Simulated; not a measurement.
# What PBE and HSE06 cost for Mo33S64

The system is a supercell of composition Mo33S64 with a charge of +3 per cell. A run at the HSE06 level (97 atoms, 1×1×1 shifted k mesh) finished in 3.4 min, on one NVIDIA H100 GPU and 4 threads of an AMD EPYC 7R13 (Zen 3), building on an earlier run.

Cell: 97 atoms, edges of 12.489, 12.489 and 12.083 Å, angles of 90°, 90° and 120°, 16.83 Å³ per atom. Single points with forces, run with an electronic-structure code. Settings: a 1×1×1 shifted k mesh; spin-polarised; total moment held. Hardware for each run: one NVIDIA H100 GPU and 4 threads of an AMD EPYC 7R13 (Zen 3).
- PBE (plane waves to 420 eV with PAW (an earlier set); started from an earlier run): 3.6 s; gap 0.36 eV, largest force 0.033 eV/Å, net moment 1.00 μB
- r²SCAN (plane waves to 500 eV with PAW (an earlier set)): 97 s; gap 0.79 eV, largest force 0.231 eV/Å, net moment 1.00 μB
- HSE06 (plane waves to 420 eV with PAW (an earlier set); started from an earlier run; also populations, field gradients and analysis of states): 3.4 min; largest force 0.582 eV/Å

No ratio to PBE is drawn for r²SCAN or HSE06, since the runs differ in settings. At one k point in this cell, the results of HSE06 may be off.

Times are wall-clock times, each measured once on a shared host, where other jobs can slow it. Other jobs may have used the GPU too. The times of the program are those of a development build of December 2026. With spin, its times can include a search for a lower state. Gaps lie between the cell's highest filled and lowest empty level on the k mesh. The results hold for the settings shown, and need not be converged.
